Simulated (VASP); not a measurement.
# LuP3 at 2 levels of theory: results, times and hardware

The system is a crystal of composition LuP3. A run at the PBE0 level (4 atoms, 3×3×3 k mesh) needed 6.8 min in VASP, with 1 MPI rank on an Intel Xeon Platinum 8488C (Sapphire Rapids).

Cell: 4 atoms, space group Pm-3m, edges of 4.155 Å, angles of 90°, 17.93 Å³ per atom. Single point, run with VASP 6.6.1. Settings: plane waves to 520 eV with PAW (Lu, P); a 3×3×3 k mesh; no spin polarisation. PBE0 took 6.8 min with 1 MPI rank on an Intel Xeon Platinum 8488C (Sapphire Rapids). Result: no gap, pressure −6.9 GPa.

The time of PBE0 includes a first step with PBE, which took 8.6 s. A busy host probably lengthened the run of PBE0.

Starting cell: 4 atoms, space group Pm-3m, edges of 4.340 Å, angles of 90°, 20.44 Å³ per atom. Relaxation of cell and atoms, run with VASP 6.6.1. Settings: plane waves to 660 eV with PAW (Lu, P); a 10×10×10 k mesh; no spin polarisation. r²SCAN took 29 min with 1 MPI rank on an Intel Xeon. Result: relaxed volume 17.11 Å³/atom, no gap.

The time of r²SCAN includes a first relaxation with PBE, which took 9.4 min.

Each step of the PBE0 run was launched with `mpirun -np 1 vasp_std > vasp.out`.

Times are wall-clock times, each measured once on a shared host, where other jobs can slow it. The 3×3×3 mesh is coarse, and a denser one would cost more. Results belong to these settings; their convergence is not shown here.
